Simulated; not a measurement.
Timings for C2H8O: PBE, CCSD(T) and more

C2H8O (SMILES CC.O) has 11 atoms, and is taken here as neutral and with spin multiplicity 1. A run at the CCSD(T)/def2-TZVPPD level (250 basis functions) took 59 s, on 4 threads of an Arm Neoverse V2. Every run below took under five minutes.

Neighbour distances: C–C 1.52 Å, O–H 0.96 Å, C–H 1.09 Å. No bond of normal length joins H2O and C2H6, which come within 2.35 Å. Single points, computed with an electronic-structure code. Each one ran with 4 threads of an Arm Neoverse V2.

Method     Basis                        Energy (hartree)  Correlation energy (hartree)  HOMO–LUMO gap (eV)  Wall time  Notes
BLYP-D4    def2-TZVPPD (250 functions)  −156.26194        –                             –                   1.2 s
PBE-D4     def2-TZVPPD (250 functions)  −156.12107        –                             –                   1.2 s
B97M-V     def2-TZVPPD (250 functions)  −156.29756        –                             –                   4.7 s
r²SCAN-D4  def2-TZVPPD (250 functions)  −156.22849        –                             –                   2.2 s
HF         STO-3G (23 functions)        −153.26795        –                             –                   0.05 s
B3LYP-D4   def2-TZVPPD (250 functions)  −156.34159        –                             –                   1.6 s
HSE06-D4   def2-TZVPPD (250 functions)  −156.13010        –                             –                   1.6 s
PBE0-D4    def2-TZVPPD (250 functions)  −156.13948        –                             8.93                1.6 s
B2PLYP     def2-TZVPPD (250 functions)  −156.19088        –                             –                   2.9 s      3 frozen orbitals
MP2        def2-QZVPPD (456 functions)  −156.00950        −0.67771                      –                   13 s       3 frozen orbitals
CCSD(T)    def2-TZVPPD (250 functions)  −156.01939        −0.69478                      –                   59 s       3 frozen orbitals

With matching settings and hardware, PBE0-D4/def2-TZVPPD took about 1.3 times as long as PBE-D4/def2-TZVPPD, B2PLYP/def2-TZVPPD about 2.4 times and CCSD(T)/def2-TZVPPD about 49 times. No ratio to PBE-D4/def2-TZVPPD is drawn for MP2/def2-QZVPPD, since the runs differ in settings.

The CCSD(T)/def2-TZVPPD run was launched with:
    dft run in.yaml --threads 4 --pin off --events-out ev --progress --plain --max-ram 9574MiB

Times are wall-clock times, each measured once on a shared host, where other jobs can slow it. The program was a development build of December 2026, and later builds may differ in speed. Unless noted, its times include a search for a lower state from other starts. Results belong to these settings; their convergence is not shown here.
